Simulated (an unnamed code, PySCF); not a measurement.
# What CCSD(T) cost for C2H10Si2

C2H10Si2 (SMILES CC[SiH2][SiH3]) has 14 atoms, and is taken here as neutral and with spin multiplicity 1. A run at the CCSD(T)/def2-TZVPP level (286 basis functions) took 2.6 min in the unnamed code, on 4 threads of an Arm Neoverse V1.

Neighbour distances include: Si–Si 2.34 Å, Si–C 1.88 Å, C–C 1.53 Å, Si–H 1.49 Å. Single points, computed with the unnamed code. Each run used 4 threads of an Arm Neoverse V1.

| Method | Basis | Energy (hartree) | Correlation energy (hartree) | HOMO–LUMO gap (eV) | Dipole (D) | Wall time | Notes |
| --- | --- | --- | --- | --- | --- | --- | --- |
| LDA | def2-TZVPP (286 functions) | −658.11878 | – | 6.04 | – | 1.5 s |  |
| BLYP-D4 | def2-TZVPP (286 functions) | −661.20836 | – | 6.17 | – | 2.4 s |  |
| B97M-V | def2-TZVPP (286 functions) | −661.11333 | – | 6.56 | – | 11 s |  |
| r²SCAN-D4 | def2-TZVPP (286 functions) | −661.15114 | – | 6.71 | 1.08 | 5.5 s | also forces |
| HSE06-D4 | def2-TZVPP (286 functions) | −660.89711 | – | 7.33 | – | 3.8 s |  |
| PBE0-D4 | def2-TZVPP (286 functions) | −660.91701 | – | 8.10 | – | 3.5 s |  |
| r²SCAN0-D4 | def2-TZVPP (286 functions) | −661.14065 | – | 8.44 | – | 5.5 s |  |
| B2PLYP | def2-TZVPP (286 functions) | −660.92770 | – | – | – | 6.0 s | 12 frozen orbitals |
| MP2 | def2-QZVPP (554 functions) | −660.14895 | −0.65633 | – | – | 28 s | 12 frozen orbitals |
| RPA@PBE | def2-TZVPP (286 functions) | −660.55965 | −1.14176 | – | – | 6.0 s | 12 frozen orbitals |
| CCSD(T) | def2-TZVPP (286 functions) | −660.18076 | −0.70996 | – | – | 2.6 min | 12 frozen orbitals |

On like hardware and at like settings, B2PLYP/def2-TZVPP took about 4.0 times as long as LDA/def2-TZVPP, RPA@PBE/def2-TZVPP about 4.0 times and CCSD(T)/def2-TZVPP about 100 times. No ratio to LDA/def2-TZVPP is drawn for r²SCAN-D4/def2-TZVPP or MP2/def2-QZVPP, since the runs differ in settings.

Another geometry was used too. Neighbour distances include: Si–Si 2.35 Å, Si–C 1.89 Å, C–C 1.53 Å, Si–H 1.50 Å. NMR calculations, computed with PySCF 2.14.0 (with in-house routines). Settings: pcSseg-2 (298 functions); density fitting. Hardware for each run: 1 thread of an Arm Neoverse N1.

| Method | Mean C shielding (ppm) | Mean H shielding (ppm) | HOMO–LUMO gap (eV) |
| --- | --- | --- | --- |
| PBE | 170.0 | 28.73 | 6.06 |
| B3LYP | 170.0 | 29.03 | 7.57 |

The CCSD(T)/def2-TZVPP run was launched with `dft run in.yaml --threads 4 --pin off --events-out ev --progress --plain --max-ram 10444MiB`.

Times are wall-clock times, each measured once on a shared host, where other jobs can slow it. The times of the unnamed code are those of a development build of December 2026. Unless noted, its times include a search for a lower state from other starts. The results hold for the settings shown, and need not be converged.
